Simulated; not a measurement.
# The cost of calculations on C9H14IN

C9H14IN (SMILES CCCC[n+]1ccccc1.[I-]) has 25 atoms, and is taken here as neutral and with spin multiplicity 3, which need not be its ground state. A run at the PBE0-D4/def2-TZVP level (444 basis functions) finished in 70 s, on 4 threads of an Arm Neoverse V2. Every run below took under five minutes.

Neighbour distances: C–N 1.36 to 1.46 Å, C–C 1.37 to 1.52 Å, C–H 1.09 to 1.11 Å. No bond of normal length joins C9H14N and I, which come within 2.81 Å. Single points, run with an electronic-structure code. Settings: def2-TZVP (444 functions); unrestricted; no search from other starts; core potential. Hardware for each run: 4 threads of an Arm Neoverse V2.

| Method | Energy (hartree) | Wall time | Notes |
| --- | --- | --- | --- |
| PBE-D4 | −703.38307 | 23 s | started from an earlier run |
| PBE0-D4 | −703.45532 | 70 s |  |

No cost ratio is given, since the runs differ in settings.

The PBE0-D4 run was launched with `dft run in.yaml --threads 4 --pin off --events-out ev --progress --plain --max-ram 6963MiB`.

Each time is the wall time of a single run on a shared host, where other jobs can slow it. The program was a development build of December 2026, and later builds may differ in speed. Results belong to these settings; their convergence is not shown here.
